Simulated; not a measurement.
# The cost of calculations on C5H12O2Sn

C5H12O2Sn has 20 atoms, and is taken here as neutral and with spin multiplicity 1. A run at the CCSD(T)/def2-SVP level (184 basis functions) took 3.6 min, on 4 threads of an Intel Xeon at 2.5 GHz, building on an earlier run. Every run below took under five minutes.

Neighbour distances include: Sn–O 2.11 Å, Sn–C 2.15 to 2.16 Å, C–O 1.23 to 1.31 Å, C–C 1.51 Å. Single points, run with an electronic-structure code. Settings: no search from other starts. Hardware for each run: 4 threads of an Intel Xeon at 2.5 GHz.

| Method | Basis | Energy (hartree) | Correlation energy (hartree) | HOMO–LUMO gap (eV) | Dipole (D) | Wall time | Notes |
| --- | --- | --- | --- | --- | --- | --- | --- |
| PBE-D4 | def2-TZVP (339 functions) | −562.28038 | – | 5.38 | 1.25 | 11 s | core potential; started from an earlier run; also forces |
| r²SCAN-D4 | def2-TZVP (339 functions) | −562.59310 | – | 5.99 | – | 14 s | core potential; started from an earlier run |
| HF | STO-3G (74 functions) | −6305.09010 | – | 17.03 | – | 1.8 s |  |
| PBE0-D4 | def2-TZVP (339 functions) | −562.31480 | – | 7.80 | – | 19 s | core potential; started from an earlier run |
| r²SCANh-D4 | def2-TZVP (339 functions) | −562.56302 | – | 6.98 | – | 22 s | core potential; started from an earlier run |
| ωB97X-V | def2-TZVP (339 functions) | −562.58020 | – | 11.97 | – | 31 s | core potential; started from an earlier run |
| MP2 | def2-TZVP (339 functions) | −561.22545 | −1.63272 | – | – | 22 s | 11 frozen orbitals; core potential; started from an earlier run |
| RPA@PBE | def2-TZVP (339 functions) | −562.05502 | −2.56342 | – | – | 29 s | 11 frozen orbitals; core potential; started from an earlier run |
| CCSD(T) | def2-SVP (184 functions) | −560.48722 | −1.30530 | – | – | 3.6 min | 11 frozen orbitals; core potential; started from an earlier run |

No ratio to PBE-D4/def2-TZVP is drawn for the higher levels, since the runs differ in settings.

The CCSD(T)/def2-SVP run was launched with `dft run in.yaml --threads 4 --pin off --events-out ev --progress --plain --max-ram 4787MiB`.

Each time is the wall time of a single run on a shared host, where other jobs can slow it. The times of the program are those of a development build of December 2026. Results belong to these settings; their convergence is not shown here.
